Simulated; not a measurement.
# Hf2 at 10 levels of theory: results, times and hardware

Hf2 has 2 atoms, and is taken here as neutral and with spin multiplicity 3, which need not be its ground state. A run at the CCSDT(Q)/def2-TZVPP level (112 basis functions) took 69 s, on one NVIDIA H100 GPU and 2 threads of an AMD EPYC 7R13 (Zen 3). Every run below took under five minutes.

Neighbour distances: Hf–Hf 2.57 Å. Single points, computed with an electronic-structure code. Settings: def2-TZVPP (112 functions); core potential.

| Method | Energy (hartree) | Correlation energy (hartree) | Wall time | Hardware | Notes |
| --- | --- | --- | --- | --- | --- |
| PBE | −95.83777 | – | 35 s | 1 × NVIDIA H100 + 2 threads, AMD EPYC 7R13 (Zen 3) | unrestricted |
| r²SCAN | −95.82217 | – | 45 s | 1 × NVIDIA H100 + 2 threads, AMD EPYC 7R13 (Zen 3) | unrestricted |
| HF | −94.72529 | – | 48 s | 1 thread, AMD EPYC 7R13 (Zen 3) | unrestricted |
| B3LYP | −95.82239 | – | 21 s | 1 × NVIDIA H100 + 2 threads, AMD EPYC 7R13 (Zen 3) | unrestricted |
| PBE0 | −95.75796 | – | 20 s | 1 × NVIDIA H100 + 2 threads, AMD EPYC 7R13 (Zen 3) | unrestricted |
| ωB97M-V | −95.61741 | – | 33 s | 1 × NVIDIA H100 + 2 threads, AMD EPYC 7R13 (Zen 3) | unrestricted |
| B2PLYP | −95.44602 | – | 25 s | 1 × NVIDIA H100 + 2 threads, AMD EPYC 7R13 (Zen 3) | 8 frozen orbitals; unrestricted |
| RPA@PBE | −95.04201 | −0.36452 | 88 s | 1 × NVIDIA H100 + 2 threads, AMD EPYC 7R13 (Zen 3) | 8 frozen orbitals; unrestricted |
| CCSD(T) | −94.93032 | −0.22814 | 1.9 min | 1 × NVIDIA H100 + 2 threads, AMD EPYC 7R13 (Zen 3) | 8 frozen orbitals; restricted open-shell |
| CCSDT(Q) | −94.93493 | −0.23276 | 69 s | 1 × NVIDIA H100 + 2 threads, AMD EPYC 7R13 (Zen 3) | 8 frozen orbitals; restricted open-shell |

No ratio to PBE is drawn for the higher levels, because of different settings or searches for a lower state. ⟨S²⟩ of the unrestricted determinant reaches 3.64, against 2.00 for a pure spin state. CCSDT(Q) lies 4.61 millihartree below CCSD(T). The T1 diagnostic reaches 0.074, so coupled cluster is less dependable here than usual.

The CCSDT(Q) run was launched with `dft run in.yaml --threads 2 --pin off --events-out ev --progress --plain --max-ram 24576MiB --backend cuda --devices 0, --max-vram 18GiB`.

Times are wall-clock times, each measured once on a host shared with other jobs, which makes it rough. Other jobs may have used the GPU too. The times of the program are those of a development build of December 2026. Unless noted, its times include a search for a lower state from other starts. Results belong to these settings; their convergence is not shown here.
